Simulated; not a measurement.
# How long does CCSDT(Q) take for TaNH?

TaNH has 3 atoms, and is taken here with a charge of +1 and with spin multiplicity 3, which need not be its ground state. A run at the CCSDT(Q)/def2-TZVPP level (101 basis functions) took 38 s, on one NVIDIA H100 GPU and 2 threads of an AMD EPYC 7R13 (Zen 3). Every run below took under a minute.

Neighbour distances: Ta–N 1.71 Å, N–H 1.02 Å. Single points, computed with an electronic-structure code. Settings: unrestricted; core potential.

| Method | Basis | Energy (hartree) | Correlation energy (hartree) | Wall time | Hardware | Notes |
| --- | --- | --- | --- | --- | --- | --- |
| PBE | def2-TZVPP (101 functions) | −112.01619 | – | 6.0 s | 1 × NVIDIA H100 + 2 threads, AMD EPYC 7R13 (Zen 3) |  |
| B97M-V | def2-TZVPP (101 functions) | −112.03707 | – | 18 s | 1 × NVIDIA H100 + 2 threads, AMD EPYC 7R13 (Zen 3) |  |
| r²SCAN | def2-TZVPP (101 functions) | −112.04776 | – | 6.5 s | 1 × NVIDIA H100 + 2 threads, AMD EPYC 7R13 (Zen 3) |  |
| HF | def2-TZVPP (101 functions) | −111.15680 | – | 4.2 s | 1 thread, AMD EPYC 7R13 (Zen 3) |  |
| B3LYP | def2-TZVPP (101 functions) | −112.06478 | – | 8.0 s | 1 × NVIDIA H100 + 2 threads, AMD EPYC 7R13 (Zen 3) |  |
| PBE0 | def2-TZVPP (101 functions) | −111.96997 | – | 6.0 s | 1 × NVIDIA H100 + 2 threads, AMD EPYC 7R13 (Zen 3) |  |
| ωB97M-V | def2-TZVPP (101 functions) | −111.93238 | – | 16 s | 1 × NVIDIA H100 + 2 threads, AMD EPYC 7R13 (Zen 3) |  |
| B2PLYP | def2-TZVPP (101 functions) | −111.82836 | – | 11 s | 1 × NVIDIA H100 + 2 threads, AMD EPYC 7R13 (Zen 3) | 5 frozen orbitals |
| MP2 | def2-SVP (51 functions) | −111.32307 | −0.24644 | 1.9 s | 1 thread, Arm Neoverse V1 | 5 frozen orbitals |
| RPA@PBE | def2-TZVPP (101 functions) | −111.62738 | −0.50296 | 9.5 s | 1 × NVIDIA H100 + 2 threads, AMD EPYC 7R13 (Zen 3) | 5 frozen orbitals |
| CCSD(T) | def2-TZVPP (101 functions) | −111.47992 | −0.32312 | 20 s | 1 × NVIDIA H100 + 2 threads, AMD EPYC 7R13 (Zen 3) | 5 frozen orbitals |
| CCSD(T) | def2-QZVPP (168 functions) | −111.50011 | −0.33959 | 18 s | 1 × NVIDIA H100 + 2 threads, AMD EPYC 7R13 (Zen 3) | 5 frozen orbitals |
| CCSDT(Q) | def2-TZVPP (101 functions) | −111.48254 | −0.32574 | 38 s | 1 × NVIDIA H100 + 2 threads, AMD EPYC 7R13 (Zen 3) | 5 frozen orbitals |

No ratio to PBE/def2-TZVPP is drawn for the higher levels, because of different hardware or settings or searches for a lower state. ⟨S²⟩ of the unrestricted determinant reaches 2.30, against 2.00 for a pure spin state. CCSDT(Q)/def2-TZVPP lies 2.62 millihartree below CCSD(T)/def2-TZVPP. The T1 diagnostic reaches 0.060, so coupled cluster is less dependable here than usual.

The CCSDT(Q)/def2-TZVPP run was launched with `dft run in.yaml --threads 2 --pin off --events-out ev --progress --plain --max-ram 24576MiB --backend cuda --devices 0, --max-vram 18GiB`.

Each time is the wall time of a single run on a host shared with other jobs, which makes it rough. Other jobs may have used the GPU too. The times of the program are those of a development build of December 2026. Unless noted, its times include a search for a lower state from other starts. The results hold for the settings shown, and need not be converged.
